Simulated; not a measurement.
# Timings for C2HClF2O: LDA, CCSD(T) and more

C2HClF2O (SMILES O=CC(F)(F)Cl) has 7 atoms, and is taken here as neutral and with spin multiplicity 1. A run at the CCSD(T)/def2-TZVPP level (211 basis functions) finished in 3.1 min, on 4 threads of an Intel Xeon at 2.5 GHz.

Neighbour distances include: C–Cl 1.77 Å, C–F 1.32 to 1.34 Å, C–O 1.19 Å, C–C 1.54 Å. Single points, run with an electronic-structure code. Hardware for each run: 4 threads of an Intel Xeon at 2.5 GHz.

| Method | Basis | Energy (hartree) | Correlation energy (hartree) | HOMO–LUMO gap (eV) | Dipole (D) | Wall time | Notes |
| --- | --- | --- | --- | --- | --- | --- | --- |
| LDA | def2-TZVPP (211 functions) | −808.09913 | – | 3.59 | – | 7.6 s |  |
| revPBE-D4 | def2-TZVPP (211 functions) | −811.89104 | – | 3.77 | – | 11 s |  |
| B97M-V | def2-TZVPP (211 functions) | −811.85337 | – | 4.57 | – | 20 s |  |
| r²SCAN-D4 | def2-TZVPP (211 functions) | −811.87854 | – | 4.27 | 1.66 | 16 s | also forces |
| CAM-B3LYP-D4 | def2-TZVPP (211 functions) | −811.97809 | – | 9.27 | – | 15 s |  |
| HSE06-D4 | def2-TZVPP (211 functions) | −811.53854 | – | 5.74 | – | 16 s |  |
| PBE0-D4 | def2-TZVPP (211 functions) | −811.56142 | – | 6.54 | – | 11 s |  |
| PBE-QIDH | def2-TZVPP (211 functions) | −811.42290 | – | – | – | 21 s | 10 frozen orbitals |
| MP2 | def2-QZVPP (385 functions) | −811.05254 | −1.32911 | – | – | 36 s | 10 frozen orbitals |
| RPA@PBE | def2-TZVPP (211 functions) | −811.48724 | −1.86940 | – | – | 9.5 s | 10 frozen orbitals |
| CCSD(T) | def2-TZVPP (211 functions) | −810.98688 | −1.29132 | – | – | 3.1 min | 10 frozen orbitals |

On like hardware and at like settings, RPA@PBE/def2-TZVPP took about 0.49 times as long as B97M-V/def2-TZVPP, and CCSD(T)/def2-TZVPP about 9.4 times. A ratio under one can come from fewer iterations or a quieter host. No ratio to B97M-V/def2-TZVPP is drawn for the other higher levels, because of different settings or possibly different loads on the hosts.

The CCSD(T)/def2-TZVPP run was launched with `dft run in.yaml --threads 4 --pin off --events-out ev --progress --plain --max-ram 10444MiB`.

Each time is the wall time of a single run on a host shared with other jobs, which makes it rough. The times of the program are those of a development build of December 2026. Unless noted, its times include a search for a lower state from other starts. Results belong to these settings; their convergence is not shown here.
